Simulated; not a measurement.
# The cost of calculations on C4H6Cl2O2Ti

C4H6Cl2O2Ti (SMILES [CH3][Ti-]1([Cl])([Cl])[O]C=CC=[O+]1) has 15 atoms, and is taken here as neutral and with spin multiplicity 1. A run at the CCSD(T)/def2-TZVPP level (418 basis functions) took 59 s, on one NVIDIA H100 GPU and 5 threads of an AMD EPYC 7R13 (Zen 3).

Neighbour distances include: Ti–Cl 2.20 to 2.23 Å, Ti–O 1.96 to 2.04 Å, Ti–C 2.06 Å, C–O 1.26 to 1.27 Å. Single points, computed with an electronic-structure code. Each one ran with one NVIDIA H100 GPU and 5 threads of an AMD EPYC 7R13 (Zen 3).

| Method | Basis | Energy (hartree) | Correlation energy (hartree) | HOMO–LUMO gap (eV) | Dipole (D) | Wall time | Notes |
| --- | --- | --- | --- | --- | --- | --- | --- |
| LDA | def2-TZVPP (418 functions) | −2069.20956 | – | 2.75 | – | 10 s |  |
| BLYP-D4 | def2-TZVPP (418 functions) | −2076.68521 | – | 2.87 | – | 14 s |  |
| B97M-V | def2-TZVPP (418 functions) | −2076.22350 | – | 3.43 | – | 9.0 s |  |
| r²SCAN-D4 | def2-TZVPP (418 functions) | −2076.46755 | – | 3.27 | 5.70 | 10 s | also forces |
| BHLYP-D4 | def2-TZVPP (418 functions) | −2076.49811 | – | 7.24 | – | 8.5 s |  |
| HSE06-D4 | def2-TZVPP (418 functions) | −2075.81455 | – | 4.38 | – | 14 s |  |
| PBE0-D4 | def2-TZVPP (418 functions) | −2075.85439 | – | 5.16 | – | 8.0 s |  |
| B2PLYP | def2-TZVPP (418 functions) | −2076.04194 | – | – | – | 12 s | 21 frozen orbitals |
| MP2 | def2-QZVPP (755 functions) | −2074.55028 | −2.07371 | – | – | 12 s | 21 frozen orbitals |
| RPA@PBE | def2-TZVPP (418 functions) | −2075.30403 | −3.05127 | – | – | 12 s | 21 frozen orbitals |
| CCSD(T) | def2-TZVPP (418 functions) | −2074.49276 | −2.07009 | – | – | 59 s | 21 frozen orbitals |

No ratio to LDA/def2-TZVPP is drawn for the higher levels, because of different settings or a GPU on a shared host. A busy host probably lengthened several of these runs.

The CCSD(T)/def2-TZVPP run was launched with `dft run in.yaml --threads 5 --pin off --events-out ev --progress --plain --max-ram 66560MiB --backend cuda --devices 0, --max-vram 37GiB`.

Each time is the wall time of a single run on a host shared with other jobs, which makes it rough. Other jobs may have used the GPU too. The program was a development build of December 2026, and later builds may differ in speed. Unless noted, its times include a search for a lower state from other starts. Results belong to these settings; their convergence is not shown here.
